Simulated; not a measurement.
# BSnPH6: results and run times by method

BSnPH6 (SMILES [BH2-]1[PH2+][SnH2]1) has 9 atoms, and is taken here as neutral and with spin multiplicity 1. A run at the CCSD(T)/def2-TZVP level (154 basis functions) took 35 s, on 2 threads of an Arm Neoverse V2.

Neighbour distances include: Sn–P 2.98 Å, B–Sn 2.58 Å, B–P 1.83 Å, Sn–H 1.78 Å. Single points, run with an electronic-structure code. Each run used 2 threads of an Arm Neoverse V2.

| Method | Basis | Energy (hartree) | Wall time | Notes |
| --- | --- | --- | --- | --- |
| r²SCAN-D4 | def2-SVP (88 functions) | −583.95876 | 1.4 s | no search from other starts; core potential |
| HF | STO-3G (47 functions) | −6327.98517 | 0.32 s |  |

No ratio is drawn from the two times, since the runs differ in settings.

Another geometry was used too. Neighbour distances include: Sn–P 2.87 Å, B–Sn 2.25 Å, B–P 1.97 Å, Sn–H 1.74 Å. Single point, run with an electronic-structure code. Settings: def2-TZVP (154 functions); core potential. CCSD(T) (10 frozen orbitals) took 35 s on 2 threads of an Arm Neoverse V2. Result: energy −582.89324 hartree, correlation energy −0.66582 hartree.

The CCSD(T)/def2-TZVP run was launched with `dft run input.yaml --threads 2 --pin off --max-ram 4350MiB --events-out events.jsonl --progress --plain --runs-dir runs`.

Times are wall-clock times, each measured once on a shared host, where other jobs can slow it. The times of the program are those of a development build of December 2026. Unless noted, its times include a search for a lower state from other starts. Results belong to these settings; their convergence is not shown here.
